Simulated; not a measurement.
# How long does CCSD(T) take for C2H7F3GeSi?

C2H7F3GeSi (SMILES C[SiH2][CH2][Ge]([F])([F])[F]) has 14 atoms, and is taken here as neutral and with spin multiplicity 1. A run at the CCSD(T)/def2-SVP level (155 basis functions) needed 83 s, on 2 threads of an Intel Xeon at 2.7 GHz.

Neighbour distances include: Ge–F 1.73 Å, Ge–C 1.92 Å, Si–C 1.88 to 1.91 Å, Si–H 1.49 Å. Single points, run with an electronic-structure code. Each run used 2 threads of an Intel Xeon at 2.7 GHz.

| Method | Basis | Energy (hartree) | Correlation energy (hartree) | Wall time | Notes |
| --- | --- | --- | --- | --- | --- |
| MP2 | def2-TZVPP (343 functions) | −2744.23959 | −1.47487 | 18 s | 19 frozen orbitals |
| CCSD(T) | def2-SVP (155 functions) | −2743.15733 | −1.23909 | 83 s | 19 frozen orbitals |

No ratio is drawn from the two times, since the runs differ in settings.

Another geometry was used too. Neighbour distances include: Ge–F 1.73 Å, Ge–C 1.96 Å, Si–C 1.89 to 1.92 Å, Si–H 1.46 to 1.47 Å. Single point, computed with an electronic-structure code. Settings: def2-SVP (155 functions); no search from other starts. r²SCAN-D4 took 4.2 s on 2 threads of an Intel Xeon at 2.7 GHz. Result: energy −2745.73847 hartree.

The CCSD(T)/def2-SVP run was launched with `dft run input.yaml --threads 2 --pin off --max-ram 5220MiB --events-out events.jsonl --progress --plain --runs-dir runs`.

Each time is the wall time of a single run on a shared host, where other jobs can slow it. The times of the program are those of a development build of December 2026. Unless noted, its times include a search for a lower state from other starts. The results hold for the settings shown, and need not be converged.
